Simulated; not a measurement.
# AlBPF at 2 levels of theory: results, times and hardware

AlBPF (SMILES F[B][P-][Al]) has 4 atoms, and is taken here with a charge of −1 and with spin multiplicity 2. A run at the r²SCAN-D4/def2-SVPD level (91 basis functions) finished in 2.1 s, on 2 threads of an Intel Xeon Platinum 8375C (Ice Lake). Every run below took under ten seconds.

Neighbour distances: Al–P 2.27 Å, B–P 1.78 Å, B–F 1.37 Å. Single points, run with an electronic-structure code. Settings: unrestricted. Each one ran with 2 threads of an Intel Xeon Platinum 8375C (Ice Lake).
- r²SCAN-D4 (def2-SVPD, 91 functions; no search from other starts): 2.1 s; energy −708.13243 hartree
- HF (STO-3G, 28 functions): 0.24 s; energy −698.04522 hartree

No ratio is drawn from the two times, since the runs differ in settings. The highest filled level lies above zero in at least one run, where the extra charge is then held only by the finite basis.

The r²SCAN-D4/def2-SVPD run was launched with `dft run input.yaml --threads 2 --pin off --max-ram 4350MiB --events-out events.jsonl --progress --plain --runs-dir runs`.

Each time is the wall time of a single run on a host shared with other jobs, which makes it rough. The program was a development build of December 2026, and later builds may differ in speed. Unless noted, its times include a search for a lower state from other starts. The results hold for the settings shown, and need not be converged.
